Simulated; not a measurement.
# How long does r²SCAN take for CH5FSi2?

CH5FSi2 (SMILES [CH2][SiH2][SiH+]F) has 9 atoms, and is taken here with a charge of +1 and with spin multiplicity 2. A run at the r²SCAN-D4/def2-SVP level (89 basis functions) needed 4.5 s, on 1 thread of an Intel Xeon Platinum 8259CL (Cascade Lake). Every run below took under ten seconds.

Neighbour distances include: Si–Si 2.42 Å, Si–F 1.59 Å, Si–C 1.84 Å, Si–H 1.46 to 1.47 Å. Single points, computed with an electronic-structure code. Settings: unrestricted. Hardware for each run: 1 thread of an Intel Xeon Platinum 8259CL (Cascade Lake).
- r²SCAN-D4 (def2-SVP, 89 functions; no search from other starts): 4.5 s; energy −719.19814 hartree
- HF (STO-3G, 33 functions): 0.42 s; energy −709.33715 hartree

No ratio is drawn from the two times, since the runs differ in settings.

The r²SCAN-D4/def2-SVP run was launched with `dft run input.yaml --threads 1 --pin off --max-ram 2610MiB --events-out events.jsonl --progress --plain --runs-dir runs`.

Each time is the wall time of a single run on a shared host, where other jobs can slow it. The times of the program are those of a development build of December 2026. Unless noted, its times include a search for a lower state from other starts. Results belong to these settings; their convergence is not shown here.
